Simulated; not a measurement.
# CH7Al2NSi: results and run times by method

CH7Al2NSi (SMILES [NH2][Al]1[CH2][Al]1[SiH3]) has 12 atoms, and is taken here as neutral and with spin multiplicity 1. A run at the CCSD(T)/def2-TZVPP level (286 basis functions) needed 2.8 min, on 4 threads of an Arm Neoverse V2. Every run below took under five minutes.

Neighbour distances include: Al–Si 2.47 Å, Al–Al 2.43 Å, Al–N 1.77 Å, Al–C 1.96 to 1.97 Å. Single points, run with an electronic-structure code. Each run used 4 threads of an Arm Neoverse V2.

| Method | Basis | Energy (hartree) | Correlation energy (hartree) | HOMO–LUMO gap (eV) | Dipole (D) | Wall time | Notes |
| --- | --- | --- | --- | --- | --- | --- | --- |
| PBE-D4 | def2-TZVPP (286 functions) | −870.93064 | – | 1.94 | 1.89 | 2.9 s | also forces |
| r²SCAN-D4 | def2-TZVPP (286 functions) | −871.33517 | – | 2.22 | 1.89 | 6.0 s | also forces |
| B3LYP-D4 | def2-TZVPP (286 functions) | −871.55500 | – | 3.23 | 1.79 | 6.5 s | also forces |
| PBE0-D4 | def2-TZVPP (286 functions) | −871.01253 | – | 3.52 | – | 3.8 s |  |
| ωB97X-V | def2-TZVPP (286 functions) | −871.30958 | – | 7.44 | – | 9.5 s |  |
| B2PLYP | def2-TZVPP (286 functions) | −871.02851 | – | – | – | 7.5 s | 17 frozen orbitals |
| MP2 | def2-QZVPP (534 functions) | −869.93626 | −0.70706 | – | – | 28 s | 17 frozen orbitals |
| CCSD(T) | def2-TZVPP (286 functions) | −869.95009 | −0.74794 | – | – | 2.8 min | 17 frozen orbitals |

With matching settings and hardware, r²SCAN-D4/def2-TZVPP took about 2.1 times as long as PBE-D4/def2-TZVPP, and B3LYP-D4/def2-TZVPP about 2.2 times. No ratio to PBE-D4/def2-TZVPP is drawn for the other higher levels, since the runs differ in settings.

The CCSD(T)/def2-TZVPP run was launched with `dft run in.yaml --threads 4 --pin off --events-out ev --progress --plain --max-ram 10444MiB`.

Times are wall-clock times, each measured once on a host shared with other jobs, which makes it rough. The program was a development build of December 2026, and later builds may differ in speed. Unless noted, its times include a search for a lower state from other starts. The results hold for the settings shown, and need not be converged.
